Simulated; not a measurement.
# How long does PBE0 take for CHBeN?

CHBeN (SMILES [BeH][N+]#[C-]) has 4 atoms, and is taken here as neutral and with spin multiplicity 3, which need not be its ground state. A run at the PBE0/def2-TZVPD level (105 basis functions) took 6.9 s, on 1 thread of an Intel Xeon at 2.5 GHz (Skylake/Cascade Lake). Every run below took under ten seconds.

Neighbour distances: C–N 1.20 Å, Be–N 1.54 Å, Be–H 1.32 Å. Single point, run with an electronic-structure code. Settings: def2-TZVPD (105 functions); unrestricted. PBE0 took 6.9 s on 1 thread of an Intel Xeon at 2.5 GHz (Skylake/Cascade Lake). Result: energy −107.90471 hartree.

Another geometry was used too. Neighbour distances: C–N 1.17 Å, Be–N 1.53 Å, Be–H 1.26 Å. Single point, run with an electronic-structure code. Settings: def2-SVP (42 functions); unrestricted; no search from other starts. r²SCAN-D4 took 3.3 s on 1 thread of an Intel Xeon 6975P-C (Granite Rapids). Result: energy −107.85930 hartree.

The PBE0/def2-TZVPD run was launched with `dft run input.yaml --threads 1 --pin off --max-ram 2610MiB --events-out events.jsonl --progress --plain --runs-dir runs`.

Each time is the wall time of a single run on a host shared with other jobs, which makes it rough. The program was a development build of December 2026, and later builds may differ in speed. Unless noted, its times include a search for a lower state from other starts. Results belong to these settings; their convergence is not shown here.
